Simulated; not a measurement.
# What r²SCAN and HSE06 cost for In6Al6Sb6As6

The system is an interface cell of composition In6Al6Sb6As6. A run at the HSE06 level (24 atoms, 4×4×1 k mesh) took 88 s, on one NVIDIA H100 GPU and 4 threads of an AMD EPYC 7R13 (Zen 3). Every run below took under five minutes.

Cell: 24 atoms, edges of 4.354, 4.354 and 36.416 Å, angles of 90°. Single points with forces, populations and analysis of states, computed with an electronic-structure code. Settings: a 4×4×1 k mesh; no spin polarisation. Each run used one NVIDIA H100 GPU and 4 threads of an AMD EPYC 7R13 (Zen 3).
- r²SCAN (plane waves to 500 eV with PAW; also fields on a grid): 12 s; gap 0.61 eV, largest force 0.058 eV/Å
- HSE06 (plane waves to 420 eV with PAW): 88 s; gap 0.85 eV, largest force 0.037 eV/Å

No ratio is drawn from the two times, since the runs differ in settings.

The HSE06 run was launched with `dft run in.yaml --threads 4 --pin off --max-ram 42750MiB --runs-dir r --events-out ev --progress --plain --backend cuda --devices 0, --max-vram 37GiB`.

Times are wall-clock times, each measured once on a host shared with other jobs, which makes it rough. Other jobs may have used the GPU too. The times of the program are those of a development build of December 2026. Gaps lie between the cell's highest filled and lowest empty level on the k mesh. The results hold for the settings shown, and need not be converged.
